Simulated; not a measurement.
What PBE and CCSD(T) cost for C4H6FN

C4H6FN (SMILES C=C=C(F)CN) has 12 atoms, and is taken here as neutral and with spin multiplicity 1. A run at the CCSD(T)/def2-TZVPP level (270 basis functions) needed 5.4 min, on 4 threads of an Arm Neoverse V1. Every run below took under ten minutes.

Neighbour distances include: C–F 1.35 Å, C–N 1.45 Å, C–C 1.30 to 1.49 Å, N–H 1.01 Å. Single points, computed with an electronic-structure code. Hardware for each run: 4 threads of an Arm Neoverse V1.

Method     Basis                       Energy (hartree)  Correlation energy (hartree)  HOMO–LUMO gap (eV)  Dipole (D)  Wall time  Notes
PBE-D4     def2-TZVPP (270 functions)  −310.32096        –                             4.27                2.66        2.8 s      also forces
r²SCAN-D4  def2-TZVPP (270 functions)  −310.51207        –                             4.83                2.76        5.5 s      also forces
B3LYP-D4   def2-TZVPP (270 functions)  −310.69841        –                             6.37                2.84        5.0 s      also forces
PBE0-D4    def2-TZVPP (270 functions)  −310.33451        –                             6.85                –           3.0 s
ωB97X-V    def2-TZVPP (270 functions)  −310.57800        –                             11.47               –           8.5 s
B2PLYP     def2-TZVPP (270 functions)  −310.43901        –                             –                   –           6.5 s      6 frozen orbitals
MP2        def2-QZVPP (522 functions)  −310.08582        −1.17604                      –                   –           52 s       6 frozen orbitals
CCSD(T)    def2-TZVPP (270 functions)  −310.07525        −1.17929                      –                   –           5.4 min    6 frozen orbitals

With matching settings and hardware, r²SCAN-D4/def2-TZVPP took about 2.0 times as long as PBE-D4/def2-TZVPP, and B3LYP-D4/def2-TZVPP about 1.8 times. No ratio to PBE-D4/def2-TZVPP is drawn for the other higher levels, since the runs differ in settings.

The CCSD(T)/def2-TZVPP run was launched with:
    dft run in.yaml --threads 4 --pin off --events-out ev --progress --plain --max-ram 10444MiB

Times are wall-clock times, each measured once on a shared host, where other jobs can slow it. The program was a development build of December 2026, and later builds may differ in speed. Unless noted, its times include a search for a lower state from other starts. The results hold for the settings shown, and need not be converged.
